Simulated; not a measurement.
# What PBE and PBE0 cost for C11H13OTi

C11H13OTi has 26 atoms, and is taken here with a charge of +1 and with spin multiplicity 3, which need not be its ground state. A run at the PBE0-D4/def2-TZVP level (495 basis functions) took 12 s, on one NVIDIA H100 GPU and 2 threads of an AMD EPYC 7R13 (Zen 3). Every run below took under a minute.

Neighbour distances include: Ti–O 1.83 Å, Ti–C 2.36 to 2.43 Å, C–O 1.38 Å, C–C 1.42 Å. Single points, run with an electronic-structure code. Settings: def2-TZVP (495 functions); unrestricted; no search from other starts; density fitting. Each one ran with one NVIDIA H100 GPU and 2 threads of an AMD EPYC 7R13 (Zen 3).

| Method | Energy (hartree) | Wall time | Notes |
| --- | --- | --- | --- |
| BLYP-D4 | −1351.54508 | 10 s | started from an earlier run |
| PBE-D4 | −1350.84999 | 8.0 s | started from an earlier run |
| PBE0-D4 | −1350.90086 | 12 s |  |

No ratio to PBE-D4 is drawn for PBE0-D4, since the runs differ in settings.

The PBE0-D4 run was launched with `dft run in.yaml --threads 2 --pin off --events-out ev --progress --plain --max-ram 32768MiB --backend cuda --devices 0, --max-vram 18GiB`.

Times are wall-clock times, each measured once on a shared host, where other jobs can slow it. Other jobs may have used the GPU too. The program was a development build of December 2026, and later builds may differ in speed. Results belong to these settings; their convergence is not shown here.
